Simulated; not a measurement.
# CH2MgS: results and run times by method

CH2MgS has 5 atoms, and is taken here as neutral and with spin multiplicity 1. A run at the r²SCAN-D4/def2-SVP level (60 basis functions) took 3.0 s, on 1 thread of an Arm Neoverse N1. Every run below took under ten seconds.

Neighbour distances: C–S 1.69 Å, Mg–C 2.24 Å, C–H 1.10 Å. Single points, computed with an electronic-structure code. Each one ran with 1 thread of an Arm Neoverse N1.
- r²SCAN-D4 (def2-SVP, 60 functions; no search from other starts): 3.0 s; energy −637.21518 hartree, HOMO–LUMO gap 1.12 eV
- HF (STO-3G, 25 functions): 0.16 s; energy −628.69744 hartree

No cost ratio is given, since the runs differ in settings.

The r²SCAN-D4/def2-SVP run was launched with `dft run input.yaml --threads 1 --pin off --max-ram 2610MiB --events-out events.jsonl --progress --plain --runs-dir runs`.

Each time is the wall time of a single run on a host shared with other jobs, which makes it rough. The program was a development build of December 2026, and later builds may differ in speed. Unless noted, its times include a search for a lower state from other starts. Results belong to these settings; their convergence is not shown here.
